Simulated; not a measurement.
# Hf3Si at 6 levels of theory: results, times and hardware

Hf3Si has 4 atoms, and is taken here as neutral and with spin multiplicity 1. A run at the CCSD(T)/def2-TZVP level (157 basis functions) needed 71 s, on 4 threads of an Arm Neoverse V2, building on an earlier run. Every run below took under five minutes.

Neighbour distances: Hf–Hf 2.67 Å, Hf–Si 2.54 Å. Single points, computed with an electronic-structure code. Settings: def2-TZVP (157 functions); no search from other starts; core potential; started from an earlier run. Each run used 4 threads of an Arm Neoverse V2.

| Method | Energy (hartree) | Correlation energy (hartree) | HOMO–LUMO gap (eV) | Dipole (D) | Wall time | Notes |
| --- | --- | --- | --- | --- | --- | --- |
| PBE-D4 | −433.24931 | – | 0.19 | 2.39 | 2.8 s | also forces |
| r²SCAN-D4 | −433.32465 | – | 0.49 | – | 6.0 s |  |
| B3LYP-D4 | −433.35742 | – | 1.23 | – | 4.4 s |  |
| PBE0-D4 | −433.13497 | – | 1.53 | – | 4.5 s |  |
| ωB97M-V | −432.98701 | – | 4.38 | – | 51 s |  |
| CCSD(T) | −432.07844 | −1.06855 | – | – | 71 s | 5 frozen orbitals |

No ratio to PBE-D4 is drawn for the higher levels, since the runs differ in settings. The T1 diagnostic reaches 0.052, so coupled cluster is less dependable here than usual.

The CCSD(T) run was launched with `dft run in.yaml --threads 4 --pin off --events-out ev --progress --plain --max-ram 3916MiB`.

Each time is the wall time of a single run on a shared host, where other jobs can slow it. The program was a development build of December 2026, and later builds may differ in speed. Results belong to these settings; their convergence is not shown here.
